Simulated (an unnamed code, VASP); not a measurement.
# Timings for YW17S35: PBE, PBE0 and more

The system is a supercell of composition YW17S35 with a charge of +1 per cell. A run at the PBE0 level (53 atoms, 1×1×1 k mesh) took 14 min in VASP, on one NVIDIA H100 GPU and 4 MPI ranks on an AMD EPYC 7R13 (Zen 3).

Cell: 53 atoms, edges of 9.381, 9.381 and 12.165 Å, angles of 90°, 90° and 120°, 17.49 Å³ per atom. Single points with forces and stress, computed with VASP 6.6.1. Settings: plane waves to 400 eV with PAW (S, W_sv, Y_sv); a 1×1×1 k mesh; no spin polarisation.

| Method | Largest force (eV/Å) | Wall time | Hardware | Notes |
| --- | --- | --- | --- | --- |
| PBE | 0.021 | 6.1 min | 1 MPI rank, Intel Xeon |  |
| PBE0 | 0.640 | 14 min | 1 × NVIDIA H100 + 4 MPI ranks, AMD EPYC 7R13 (Zen 3) | PRECFOCK = Fast |

No ratio is drawn from the two times, since the runs differ in hardware and settings. The time of PBE0 includes a first step with PBE, which took 3.7 min. A busy host probably lengthened the run of PBE0.

Cell: 53 atoms, edges of 9.381, 9.381 and 12.165 Å, angles of 90°, 90° and 120°, 17.49 Å³ per atom. Its atoms' positions may differ from those above. Single points with forces, run with the unnamed code. Settings: no spin polarisation. Each run used one NVIDIA H100 GPU and 2 threads of an AMD EPYC 7R13 (Zen 3).

| Method | Basis | k mesh | Gap (eV) | Largest force (eV/Å) |
| --- | --- | --- | --- | --- |
| PBE | PAW (an earlier set), 420 eV | 2×2×2 shifted | 0.05 | 0.892 |
| r²SCAN | PAW (an earlier set), 500 eV | 1×1×1 shifted | 0.47 | 0.375 |

Each step of the PBE0 run was launched with `mpirun -np 4 vasp_gam > vasp.out`.

Each time is the wall time of a single run on a host shared with other jobs, which makes it rough. Other jobs may have used the GPU too. The unnamed code was a development build of December 2026. Gaps lie between the cell's highest filled and lowest empty level on the k mesh. The 1×1×1 mesh is coarse, and a denser one would cost more. Results belong to these settings; their convergence is not shown here.
